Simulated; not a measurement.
# The cost of calculations on C2H5BF

C2H5BF (SMILES [CH2]B(C)F) has 9 atoms, and is taken here as neutral and with spin multiplicity 4, which need not be its ground state. A run at the PBE0/def2-TZVPD level (196 basis functions) finished in 9.9 s, on 2 threads of an Arm Neoverse V1. Every run below took under a minute.

Neighbour distances: B–F 1.35 Å, B–C 1.54 to 1.57 Å, C–H 1.10 to 1.11 Å. Single point, run with an electronic-structure code. Settings: def2-TZVPD (196 functions); unrestricted. PBE0 took 9.9 s on 2 threads of an Arm Neoverse V1. Result: energy −203.51813 hartree.

Another geometry was used too. Neighbour distances: B–F 1.55 Å, B–C 1.26 to 1.85 Å, C–H 0.99 to 1.29 Å. The geometry need not be a minimum. Single point with forces, computed with an electronic-structure code. Settings: def2-mTZVP (91 functions); restricted open-shell. revPBE took 6.0 s on 4 threads of an Arm Neoverse V2. Result: energy −203.55479 hartree, dipole 2.26 D.

The PBE0/def2-TZVPD run was launched with `dft run input.yaml --threads 2 --pin off --max-ram 4350MiB --events-out events.jsonl --progress --plain --runs-dir runs`.

Times are wall-clock times, each measured once on a host shared with other jobs, which makes it rough. The times of the program are those of a development build of December 2026. Unless noted, its times include a search for a lower state from other starts. Results belong to these settings; their convergence is not shown here.
